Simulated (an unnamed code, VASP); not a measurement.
# What PBE0 cost for LaBi2O4Br

The system is a crystal of composition LaBi2O4Br. A run at the PBE0 level (8 atoms, 3×3×1 k mesh) took 8.7 min in VASP, with 1 MPI rank on an AMD EPYC 7R13 (Zen 3).

Starting cell: 8 atoms, space group P4/mmm, edges of 3.938, 3.938 and 9.293 Å, angles of 90°, 18.01 Å³ per atom. Relaxation of cell and atoms, computed with the unnamed code. Further output: DOS, Bader charges, populations and fields on a grid. Settings: plane waves to 500 eV with PAW; an 8×8×4 k mesh; no spin polarisation; started from an earlier run. r²SCAN result: relaxed volume 18.57 Å³/atom, gap 1.61 eV.

Another cell: 8 atoms, space group P4/mmm, edges of 3.920, 3.920 and 9.071 Å, angles of 90°, 17.42 Å³ per atom. Single point with forces, stress and fields on a grid, computed with VASP 6.6.1. Settings: plane waves to 520 eV with PAW (Bi_d, Br, La, O); a 3×3×1 k mesh; no spin polarisation. PBE0 (PRECFOCK = Fast) took 8.7 min with 1 MPI rank on an AMD EPYC 7R13 (Zen 3). Result: gap 3.16 eV, pressure 3.9 GPa, largest force 1.829 eV/Å.

The forces show that the atoms are well away from equilibrium. The time of PBE0 includes a first step with PBE, which took 36 s.

Each step of the PBE0 run was launched with `mpirun -np 1 vasp_std > vasp.out`.

Each time is the wall time of a single run on a shared host, where other jobs can slow it. The unnamed code was a development build of December 2026. Gaps are read on the k mesh, which can miss the band edges. The results hold for the settings shown, and need not be converged.
